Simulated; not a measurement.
# Si4H8O: results and run times by method

Si4H8O (SMILES O[SiH]1[SiH2][SiH]1[SiH3]) has 13 atoms, and is taken here as neutral and with spin multiplicity 1. A run at the CCSD(T)/def2-TZVPP level (311 basis functions) finished in 18 min, on 4 threads of an Arm Neoverse V1.

Neighbour distances: Si–Si 2.31 to 2.36 Å, Si–O 1.65 Å, Si–H 1.48 to 1.49 Å, O–H 0.96 Å. Single points, run with an electronic-structure code. Hardware for each run: 4 threads of an Arm Neoverse V1.

| Method | Basis | Energy (hartree) | Correlation energy (hartree) | HOMO–LUMO gap (eV) | Dipole (D) | Wall time | Notes |
| --- | --- | --- | --- | --- | --- | --- | --- |
| PBE-D4 | def2-TZVPP (311 functions) | −1237.40934 | – | 3.26 | 1.13 | 4.0 s | also forces |
| r²SCAN-D4 | def2-TZVPP (311 functions) | −1237.94282 | – | 3.63 | 1.15 | 7.5 s | also forces |
| B3LYP-D4 | def2-TZVPP (311 functions) | −1238.18744 | – | 4.77 | 1.14 | 9.0 s | also forces |
| PBE0-D4 | def2-TZVPP (311 functions) | −1237.52427 | – | 5.06 | – | 6.0 s |  |
| ωB97X-V | def2-TZVPP (311 functions) | −1237.87084 | – | 9.23 | – | 15 s |  |
| B2PLYP | def2-TZVPP (311 functions) | −1237.53696 | – | – | – | 10 s | 21 frozen orbitals |
| MP2 | def2-QZVPP (577 functions) | −1236.14763 | −0.78715 | – | – | 39 s | 21 frozen orbitals |
| CCSD(T) | def2-TZVPP (311 functions) | −1236.15664 | −0.83494 | – | – | 18 min | 21 frozen orbitals |

On like hardware and at like settings, r²SCAN-D4/def2-TZVPP took about 1.9 times as long as PBE-D4/def2-TZVPP, and B3LYP-D4/def2-TZVPP about 2.2 times. No ratio to PBE-D4/def2-TZVPP is drawn for the other higher levels, since the runs differ in settings.

The CCSD(T)/def2-TZVPP run was launched with `dft run in.yaml --threads 4 --pin off --events-out ev --progress --plain --max-ram 10444MiB`.

Each time is the wall time of a single run on a host shared with other jobs, which makes it rough. The program was a development build of December 2026, and later builds may differ in speed. Unless noted, its times include a search for a lower state from other starts. The results hold for the settings shown, and need not be converged.
